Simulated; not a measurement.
# What r²SCANh and PBE0 cost for CH3F3OSi

CH3F3OSi has 9 atoms, and is taken here with a charge of −1 and with spin multiplicity 2. A run at the PBE0/def2-SVPD level (160 basis functions) needed 3.0 s, on 2 threads of an Intel Xeon 6975P-C (Granite Rapids).

Neighbour distances: Si–F 1.57 Å, Si–O 1.60 Å, C–O 1.42 Å, C–H 1.09 Å. Single point with forces, computed with an electronic-structure code. Settings: aug-cc-pVDZ (169 functions); unrestricted. r²SCANh took 18 s on 4 threads of an Intel Xeon Platinum 8488C (Sapphire Rapids). Result: energy −704.17220 hartree.

Another geometry was used too. Neighbour distances: Si–F 1.59 to 1.60 Å, Si–O 1.62 Å, C–O 1.42 Å, C–H 1.10 Å. Single point, run with an electronic-structure code. Settings: def2-SVPD (160 functions); unrestricted; no search from other starts. PBE0 took 3.0 s on 2 threads of an Intel Xeon 6975P-C (Granite Rapids). Result: energy −703.42343 hartree.

The PBE0/def2-SVPD run was launched with `dft run input.yaml --threads 2 --pin off --max-ram 4350MiB --events-out events.jsonl --progress --plain --runs-dir runs`.

Each time is the wall time of a single run on a shared host, where other jobs can slow it. The program was a development build of December 2026, and later builds may differ in speed. Unless noted, its times include a search for a lower state from other starts. Results belong to these settings; their convergence is not shown here.
